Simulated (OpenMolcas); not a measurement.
# C2Br6: results and run times by method

C2Br6 (SMILES BrC(Br)(Br)C(Br)(Br)Br) has 8 atoms, and is taken here as neutral and with spin multiplicity 1. A run at the B97-2/ANO-RCC-VDZP level (190 basis functions) finished in 75 s in OpenMolcas, on 1 thread of an Arm Neoverse V1. Every run below took under five minutes.

Neighbour distances: C–Br 1.94 Å, C–C 1.51 Å. Single points, computed with OpenMolcas 26.06. Settings: RICD fitting. Hardware for each run: 1 thread of an Arm Neoverse V1.
- HF (ANO-S-VDZ, 150 functions): 27 s; energy −15510.16674 hartree, HOMO–LUMO gap 12.60 eV
- B97-2 (ANO-RCC-VDZP, 190 functions; DKH2): 75 s; energy −15716.91914 hartree, HOMO–LUMO gap 5.42 eV

No ratio is drawn from the two times, since the runs differ in settings.

The B97-2/ANO-RCC-VDZP run was launched with `pymolcas job.inp > job.log`.

Times are wall-clock times, each measured once on a host shared with other jobs, which makes it rough. The results hold for the settings shown, and need not be converged.
